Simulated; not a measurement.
C2H3Cl2NSi at 11 levels of theory: results, times and hardware

C2H3Cl2NSi (SMILES C[Si](Cl)(Cl)C#N) has 9 atoms, and is taken here as neutral and with spin multiplicity 1. A run at the CCSD(T)/def2-TZVPP level (261 basis functions) finished in 3.6 s, on one NVIDIA H100 GPU and 2 threads of an AMD EPYC 7R13 (Zen 3). Every run below took under a minute.

Neighbour distances: Si–Cl 2.03 Å, Si–C 1.84 to 1.85 Å, C–N 1.15 Å, C–H 1.09 Å. Single points, run with an electronic-structure code.

Method      Basis                        Energy (hartree)  Correlation energy (hartree)  HOMO–LUMO gap (eV)  Dipole (D)  Wall time  Hardware                                            Notes
LDA         def2-TZVPP (261 functions)   −1337.57117       –                             6.14                –           2.3 s      2 threads, AMD EPYC 7R13 (Zen 3)
revPBE-D4   def2-TZVPP (261 functions)   −1342.62720       –                             6.32                –           2.9 s      2 threads, AMD EPYC 7R13 (Zen 3)
B97M-V      def2-TZVPP (261 functions)   −1342.55599       –                             7.05                –           12 s       2 threads, AMD EPYC 7R13 (Zen 3)
r²SCAN-D4   def2-TZVPP (261 functions)   −1342.71137       –                             6.85                3.56        6.5 s      2 threads, AMD EPYC 7R13 (Zen 3)                    also forces
HSE06-D4    def2-TZVPP (261 functions)   −1342.26512       –                             7.89                –           6.0 s      2 threads, AMD EPYC 7R13 (Zen 3)
PBE0-D4     def2-TZVPP (261 functions)   −1342.29455       –                             8.68                –           5.5 s      2 threads, AMD EPYC 7R13 (Zen 3)
r²SCAN0-D4  def2-TZVPP (261 functions)   −1342.68280       –                             9.04                –           8.5 s      2 threads, AMD EPYC 7R13 (Zen 3)
PBE-QIDH    def2-TZVPP (261 functions)   −1342.01838       –                             –                   –           12 s       2 threads, AMD EPYC 7R13 (Zen 3)                    18 frozen orbitals
MP2         cc-pV(Q+d)Z (447 functions)  −1341.20099       −1.08054                      –                   –           2.6 s      1 × NVIDIA H100 + 2 threads, AMD EPYC 7R13 (Zen 3)  18 frozen orbitals
RPA@PBE     def2-TZVPP (261 functions)   −1341.62739       −1.61033                      –                   –           7.5 s      2 threads, AMD EPYC 7R13 (Zen 3)                    18 frozen orbitals
CCSD(T)     def2-TZVPP (261 functions)   −1341.17740       −1.09427                      –                   –           3.6 s      1 × NVIDIA H100 + 2 threads, AMD EPYC 7R13 (Zen 3)  18 frozen orbitals

With matching settings and hardware, B97M-V/def2-TZVPP took about 4.1 times as long as revPBE-D4/def2-TZVPP, PBE0-D4/def2-TZVPP about 1.9 times and RPA@PBE/def2-TZVPP about 2.6 times. No ratio to revPBE-D4/def2-TZVPP is drawn for some of the others, because of different hardware or settings or possibly different loads on the hosts.

The CCSD(T)/def2-TZVPP run was launched with:
    dft run in.yaml --threads 2 --pin off --events-out ev --progress --plain --max-ram 22528MiB --backend cuda --devices 0, --max-vram 18GiB

Each time is the wall time of a single run on a shared host, where other jobs can slow it. Other jobs may have used the GPU too. The times of the program are those of a development build of December 2026. Unless noted, its times include a search for a lower state from other starts. Results belong to these settings; their convergence is not shown here.
